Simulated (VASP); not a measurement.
# The cost of calculations on AsSe3

The system is a crystal of composition AsSe3. A run at the r²SCAN level (8 atoms, 6×6×8 k mesh) finished in 33 min in VASP, with 1 MPI rank on an AMD EPYC (Zen 5).

Cell: 8 atoms, space group P-3, edges of 8.047, 8.047 and 4.466 Å, angles of 90°, 90° and 120°, 31.31 Å³ per atom. Single points with forces and stress, run with VASP 6.6.1. Settings: a 6×6×8 k mesh; no spin polarisation. Each run used 1 MPI rank on an AMD EPYC (Zen 5).

| Method | Basis | Gap (eV) | Pressure (GPa) | Largest force (eV/Å) | Wall time | Notes |
| --- | --- | --- | --- | --- | --- | --- |
| PBE | PAW (As, Se), 500 eV | 0.37 | 0.1 | 0.039 | 6.2 min | also fields on a grid |
| r²SCAN | PAW (As, Se), 550 eV | 0.57 | −1.1 | 0.324 | 33 min |  |

No ratio is drawn from the two times, since the runs differ in settings. The time of r²SCAN includes a first step with PBE, which took 7.0 min.

Each step of the r²SCAN run was launched with `mpirun -np 1 vasp_std > vasp.out`.

Each time is the wall time of a single run on a host shared with other jobs, which makes it rough. Gaps are read on the k mesh, which can miss the band edges. The results hold for the settings shown, and need not be converged.
